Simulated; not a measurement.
The cost of calculations on NaBe31Se32

The system is a supercell of composition NaBe31Se32 with a charge of −1 per cell. A run at the HSE06 level (64 atoms, 1×1×1 shifted k mesh) took 18 s, on one NVIDIA GB200 GPU and 8 threads of an Arm Neoverse V2. Every run below took under a minute.

Cell: 64 atoms, edges of 10.258 Å, angles of 90°, 16.86 Å³ per atom. Single point with forces, populations and analysis of states, computed with an electronic-structure code. Settings: plane waves to 420 eV with PAW; a 1×1×1 shifted k mesh; no spin polarisation; symmetry off. HSE06 took 18 s on one NVIDIA GB200 GPU and 8 threads of an Arm Neoverse V2. Result: gap 4.01 eV, largest force 0.067 eV/Å.

Starting cell: 64 atoms, edges of 10.258 Å, angles of 90°, 16.86 Å³ per atom. Its atoms' positions may differ from those above. Relaxation of the atoms, run with an electronic-structure code. Further output: populations. Settings: plane waves to 420 eV with PAW; a 1×1×1 shifted k mesh; no spin polarisation; symmetry off. PBEsol took 4.9 s on one NVIDIA GB200 GPU and 8 threads of an Arm Neoverse V2. Result: gap 2.97 eV.

The HSE06 run was launched with:
    dft run in.yaml --threads 8 --pin off --max-ram 118750MiB --runs-dir r --events-out ev --progress --plain --backend cuda --devices 0, --max-vram 170GiB

Each time is the wall time of a single run on a shared host, where other jobs can slow it. Other jobs may have used the GPU too. The program was a development build of December 2026, and later builds may differ in speed. Gaps lie between the cell's highest filled and lowest empty level on the k mesh. Results belong to these settings; their convergence is not shown here.
